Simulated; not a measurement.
# How long does PBE0 take for Be4O4?

Be4O4 has 8 atoms, and is taken here with a charge of −1 and with spin multiplicity 2. A run at the PBE0-D4/def2-TZVPD level (248 basis functions) finished in 9.0 s, on 4 threads of an Arm Neoverse V1, building on an earlier run. Every run below took under a minute.

Neighbour distances: Be–O 1.62 Å, Be–Be 2.08 Å. Single points, run with an electronic-structure code. Settings: def2-TZVPD (248 functions); unrestricted; no search from other starts; started from an earlier run. Each run used 4 threads of an Arm Neoverse V1.

| Method | Energy (hartree) | Wall time |
| --- | --- | --- |
| PBE-D4 | −360.04113 | 6.0 s |
| r²SCAN-D4 | −360.28924 | 12 s |
| PBE0-D4 | −360.04062 | 9.0 s |

No ratio to PBE-D4 is drawn for r²SCAN-D4 or PBE0-D4, because of a start from an earlier run. The highest filled level lies above zero in at least one run, where the extra charge is then held only by the finite basis.

The PBE0-D4 run was launched with `dft run in.yaml --threads 4 --pin off --events-out ev --progress --plain --max-ram 3916MiB`.

Times are wall-clock times, each measured once on a shared host, where other jobs can slow it. The times of the program are those of a development build of December 2026. The results hold for the settings shown, and need not be converged.
